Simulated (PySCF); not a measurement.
# The cost of calculations on C7H8O

C7H8O (SMILES CC=CC=C1C=CO1) has 16 atoms, and is taken here as neutral and with spin multiplicity 1. A run at the B3LYP/def2-SVP level (152 basis functions) finished in 9.8 s in PySCF, on 1 thread of an AMD EPYC 7R43 (Zen 3). Every run below took under a minute.

Neighbour distances: C–O 1.39 to 1.42 Å, C–C 1.33 to 1.49 Å, C–H 1.07 to 1.09 Å. NMR calculation, computed with PySCF 2.14.0 (with in-house routines). Settings: pcSseg-1 (176 functions); density fitting; continuum solvent, chloroform. B97-2 took 25 s on 1 thread of an AMD EPYC 7R43 (Zen 3). Result: mean C shielding 67.6 ppm, mean H shielding 27.07 ppm, HOMO–LUMO gap 4.53 eV.

The geometry is the same as above. Single point, computed with PySCF 2.14.0 (with in-house routines). Settings: def2-SVP (152 functions); density fitting; continuum solvent, chloroform. B3LYP took 9.8 s on 1 thread of an AMD EPYC 7R43 (Zen 3). Result: energy −346.42146 hartree, HOMO–LUMO gap 4.46 eV, dipole 2.02 D.

Each time is the wall time of a single run on a host shared with other jobs, which makes it rough. The results hold for the settings shown, and need not be converged.
